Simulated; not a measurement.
# How long does r²SCAN take for C2H6B2FLi?

C2H6B2FLi has 12 atoms, and is taken here as neutral and with spin multiplicity 1. A run at the r²SCAN-D4/def2-SVP level (109 basis functions) needed 1.9 s, on 2 threads of an Intel Xeon at 2.7 GHz.

Neighbour distances include: B–F 1.46 Å, C–C 1.49 Å, Li–F 1.75 Å, B–C 1.47 to 1.77 Å. Single points, computed with an electronic-structure code. Hardware for each run: 2 threads of an Intel Xeon at 2.7 GHz.

| Method | Basis | Energy (hartree) | Wall time | Notes |
| --- | --- | --- | --- | --- |
| r²SCAN-D4 | def2-SVP (109 functions) | −236.64451 | 1.9 s | no search from other starts |
| HF | STO-3G (36 functions) | −232.47546 | 0.20 s |  |

No cost ratio is given, since the runs differ in settings.

The r²SCAN-D4/def2-SVP run was launched with `dft run input.yaml --threads 2 --pin off --max-ram 4350MiB --events-out events.jsonl --progress --plain --runs-dir runs`.

Each time is the wall time of a single run on a shared host, where other jobs can slow it. The program was a development build of December 2026, and later builds may differ in speed. Unless noted, its times include a search for a lower state from other starts. The results hold for the settings shown, and need not be converged.
